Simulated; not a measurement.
# What HF and r²SCAN cost for C3H7LiSn

C3H7LiSn has 12 atoms, and is taken here as neutral and with spin multiplicity 1. A run at the r²SCAN-D4/def2-SVP level (112 basis functions) needed 2.7 s, on 2 threads of an Arm Neoverse V1. Every run below took under ten seconds.

Neighbour distances include: Sn–C 2.25 Å, Li–Sn 2.84 Å, C–C 1.33 to 1.50 Å, Li–C 2.50 to 2.51 Å. Single points, computed with an electronic-structure code. Each one ran with 2 threads of an Arm Neoverse V1.
- r²SCAN-D4 (def2-SVP, 112 functions; no search from other starts; core potential): 2.7 s; energy −340.20132 hartree
- HF (STO-3G, 54 functions): 0.52 s; energy −6086.84462 hartree

No ratio is drawn from the two times, since the runs differ in settings.

The r²SCAN-D4/def2-SVP run was launched with `dft run input.yaml --threads 2 --pin off --max-ram 4350MiB --events-out events.jsonl --progress --plain --runs-dir runs`.

Times are wall-clock times, each measured once on a shared host, where other jobs can slow it. The program was a development build of December 2026, and later builds may differ in speed. Unless noted, its times include a search for a lower state from other starts. The results hold for the settings shown, and need not be converged.
